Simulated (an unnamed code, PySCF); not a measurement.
# CH7ClOSi2 at 13 levels of theory: results, times and hardware

CH7ClOSi2 (SMILES C[Si](O)([SiH3])Cl) has 12 atoms, and is taken here as neutral and with spin multiplicity 1. A run at the CCSD(T)/def2-TZVPP level (286 basis functions) needed 4.4 min in the unnamed code, on 4 threads of an Arm Neoverse V1.

Neighbour distances include: Si–Cl 2.08 Å, Si–Si 2.34 Å, Si–O 1.64 Å, Si–C 1.86 Å. Single points, computed with the unnamed code. Hardware for each run: 4 threads of an Arm Neoverse V1.

| Method | Basis | Energy (hartree) | Correlation energy (hartree) | HOMO–LUMO gap (eV) | Dipole (D) | Wall time | Notes |
| --- | --- | --- | --- | --- | --- | --- | --- |
| BLYP-D4 | def2-TZVPP (286 functions) | −1156.89259 | – | 5.91 | – | 2.8 s |  |
| revPBE-D4 | def2-TZVPP (286 functions) | −1156.70732 | – | 5.94 | – | 2.8 s |  |
| B97M-V | def2-TZVPP (286 functions) | −1156.63952 | – | 6.41 | – | 13 s |  |
| r²SCAN-D4 | def2-TZVPP (286 functions) | −1156.78427 | – | 6.51 | 1.95 | 7.0 s | also forces |
| CAM-B3LYP-D4 | def2-TZVPP (286 functions) | −1156.91329 | – | 10.31 | – | 5.5 s |  |
| HSE06-D4 | def2-TZVPP (286 functions) | −1156.38055 | – | 7.20 | – | 5.0 s |  |
| PBE0-D4 | def2-TZVPP (286 functions) | −1156.40830 | – | 7.97 | – | 4.7 s |  |
| B2PLYP | def2-TZVPP (286 functions) | −1156.46454 | – | – | – | 8.0 s | 17 frozen orbitals |
| MP2 | def2-QZVPP (534 functions) | −1155.33698 | −0.92404 | – | – | 30 s | 17 frozen orbitals |
| RPA@PBE | def2-TZVPP (286 functions) | −1155.76246 | −1.45221 | – | – | 7.5 s | 17 frozen orbitals |
| CCSD(T) | def2-TZVPP (286 functions) | −1155.32705 | −0.95053 | – | – | 4.4 min | 17 frozen orbitals |

At the same numerical settings on the same kind of machine, B2PLYP/def2-TZVPP took about 2.9 times as long as BLYP-D4/def2-TZVPP, RPA@PBE/def2-TZVPP about 2.7 times and CCSD(T)/def2-TZVPP about 95 times. No ratio to BLYP-D4/def2-TZVPP is drawn for r²SCAN-D4/def2-TZVPP or MP2/def2-QZVPP, since the runs differ in settings.

Neighbour distances include: Si–Cl 2.08 Å, Si–Si 2.34 Å, Si–O 1.64 Å, Si–C 1.86 Å. Single points, run with PySCF 2.14.0. Hardware for each run: 1 thread of an Intel Xeon at 2.5 GHz (Skylake/Cascade Lake).

| Method | Basis | Energy (hartree) | Correlation energy (hartree) | HOMO–LUMO gap (eV) | Dipole (D) | Notes |
| --- | --- | --- | --- | --- | --- | --- |
| HF | def2-SVP (117 functions) | −1153.86316 | – | 14.53 | 2.12 | also forces |
| PBE0 | def2-SVP (117 functions) | −1155.88813 | – | 8.23 | 2.06 | also forces |
| B2PLYP | def2-SVPD (174 functions) | −1155.92786 | – | – | – | 17 frozen orbitals |
| MP2 | def2-SVP (117 functions) | −1154.52260 | −0.65945 | – | – | 17 frozen orbitals; also forces |
| CCSD(T) | def2-SVP (117 functions) | −1154.60363 | −0.74047 | – | – | 17 frozen orbitals |

MP2/def2-SVP gives 89 % of the correlation energy of CCSD(T)/def2-SVP.

The CCSD(T)/def2-TZVPP run was launched with `dft run in.yaml --threads 4 --pin off --events-out ev --progress --plain --max-ram 10444MiB`.

Times are wall-clock times, each measured once on a host shared with other jobs, which makes it rough. The times of the unnamed code are those of a development build of December 2026. Unless noted, its times include a search for a lower state from other starts. Results belong to these settings; their convergence is not shown here.
